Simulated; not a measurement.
# How long does RPA@PBE take for Sr5Te5?

Sr5Te5 has 10 atoms, and is taken here with a charge of +1 and with spin multiplicity 2. A run at the RPA@PBE/def2-SVP level (245 basis functions) took 42 s, on 4 threads of an Intel Xeon Platinum 8488C (Sapphire Rapids), building on an earlier run. Every run below took under a minute.

Neighbour distances: Sr–Te 3.07 to 3.40 Å, Sr–Sr 3.74 to 4.83 Å. Single points, run with an electronic-structure code. Settings: def2-SVP (245 functions); unrestricted; no search from other starts; core potential; started from an earlier run. Each run used 4 threads of an Intel Xeon Platinum 8488C (Sapphire Rapids).
- LDA: 19 s; energy −1491.66567 hartree
- PBE-D4: 19 s; energy −1494.07531 hartree
- r²SCAN-D4 (also forces): 38 s; energy −1494.72039 hartree
- PBE0-D4: 30 s; energy −1494.16183 hartree
- MP2 (20 frozen orbitals): 26 s; energy −1488.29383 hartree, correlation energy −1.00451 hartree
- RPA@PBE (20 frozen orbitals): 42 s; energy −1488.75351 hartree, correlation energy −1.57173 hartree

No ratio to PBE-D4 is drawn for the higher levels, because of different settings or a start from an earlier run.

The RPA@PBE run was launched with `dft run in.yaml --threads 4 --pin off --events-out ev --progress --plain --max-ram 6963MiB`.

Each time is the wall time of a single run on a shared host, where other jobs can slow it. The program was a development build of December 2026, and later builds may differ in speed. Results belong to these settings; their convergence is not shown here.
